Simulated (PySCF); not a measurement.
C3H7BO2Si at 2 levels of theory: results, times and hardware

C3H7BO2Si (SMILES C#CC[SiH2]B(O)O) has 14 atoms, and is taken here as neutral and with spin multiplicity 1. A run at the B3LYP/def2-SVP level (137 basis functions) took 23 s in PySCF, on 1 thread of an Intel Xeon at 2.5 GHz.

Neighbour distances include: Si–C 1.93 Å, B–Si 1.97 Å, B–O 1.35 Å, C–C 1.20 to 1.44 Å. NMR calculation with field gradients and fields on a grid, computed with PySCF 2.14.0 (with in-house routines). Settings: pcSseg-1 (161 functions); density fitting; continuum solvent, water. B97-2 took 1.7 min on 1 thread of an Intel Xeon at 2.5 GHz. Result: mean C shielding 134.0 ppm, mean H shielding 28.42 ppm, HOMO–LUMO gap 6.98 eV.

A busy host probably lengthened the run of B97-2.

The geometry is the same as above. Single point, run with PySCF 2.14.0 (with in-house routines). Settings: def2-SVP (137 functions); density fitting; continuum solvent, water. B3LYP took 23 s on 1 thread of an Intel Xeon at 2.5 GHz. Result: energy −583.07905 hartree, HOMO–LUMO gap 6.88 eV, dipole 4.37 D.

Times are wall-clock times, each measured once on a host shared with other jobs, which makes it rough. The results hold for the settings shown, and need not be converged.
